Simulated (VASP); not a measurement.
# What PBE and r²SCAN cost for B2C

The system is a crystal of composition B2C. A run at the r²SCAN level (6 atoms, 16×16×16 k mesh) needed 16 min in VASP, with 4 MPI ranks on an AMD EPYC 9R45 (Zen 5).

Cell: 6 atoms, space group I4_1/amd, edges of 6.198 Å, angles of 154.5°, 154.5° and 36.4°, 7.36 Å³ per atom. Single points with forces and stress, run with VASP 6.6.1. Settings: plane waves to 520 eV with PAW (B, C); a 16×16×16 k mesh; no spin polarisation.

| Method | Gap (eV) | Pressure (GPa) | Largest force (eV/Å) | Wall time | Hardware | Notes |
| --- | --- | --- | --- | --- | --- | --- |
| PBE | none | 0.0 | 0.003 | 5.6 min | 2 MPI ranks, Intel Xeon Platinum 8488C (Sapphire Rapids) | also bands on a path |
| r²SCAN | none | −1.0 | 0.124 | 16 min | 4 MPI ranks, AMD EPYC 9R45 (Zen 5) |  |

No ratio is drawn from the two times, since the runs differ in hardware and settings.

The r²SCAN run was launched with `mpirun -np 4 vasp_std > vasp.out`.

Times are wall-clock times, each measured once on a shared host, where other jobs can slow it. Results belong to these settings; their convergence is not shown here.
